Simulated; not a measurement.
AlB2H5O at 6 levels of theory: results, times and hardware

AlB2H5O has 9 atoms, and is taken here as neutral and with spin multiplicity 1. A run at the CCSD(T)/def2-TZVPP level (205 basis functions) needed 44 s, on 2 threads of an Intel Xeon Platinum 8259CL (Cascade Lake).

Neighbour distances: Al–B 2.12 Å, B–O 1.20 to 1.59 Å, Al–H 1.60 to 1.62 Å, B–H 1.17 to 1.21 Å. Single points, run with an electronic-structure code. Settings: def2-TZVPP (205 functions). Each run used 2 threads of an Intel Xeon Platinum 8259CL (Cascade Lake).

Method     Energy (hartree)  Correlation energy (hartree)  HOMO–LUMO gap (eV)  Wall time  Notes
PBE-D4     −370.08158        –                             –                   2.3 s
r²SCAN-D4  −370.28406        –                             –                   4.5 s
B3LYP-D4   −370.43937        –                             –                   3.3 s
PBE0-D4    −370.11552        –                             4.64                3.3 s
ωB97M-V    −370.31099        –                             –                   8.0 s
CCSD(T)    −369.67777        −0.58797                      –                   44 s       8 frozen orbitals

With matching settings and hardware, r²SCAN-D4 took about 1.9 times as long as PBE-D4, ωB97M-V about 3.5 times and CCSD(T) about 19 times.

The CCSD(T) run was launched with:
    dft run in.yaml --threads 2 --pin off --events-out ev --progress --plain --max-ram 4352MiB

Each time is the wall time of a single run on a host shared with other jobs, which makes it rough. The program was a development build of December 2026, and later builds may differ in speed. Unless noted, its times include a search for a lower state from other starts. The results hold for the settings shown, and need not be converged.
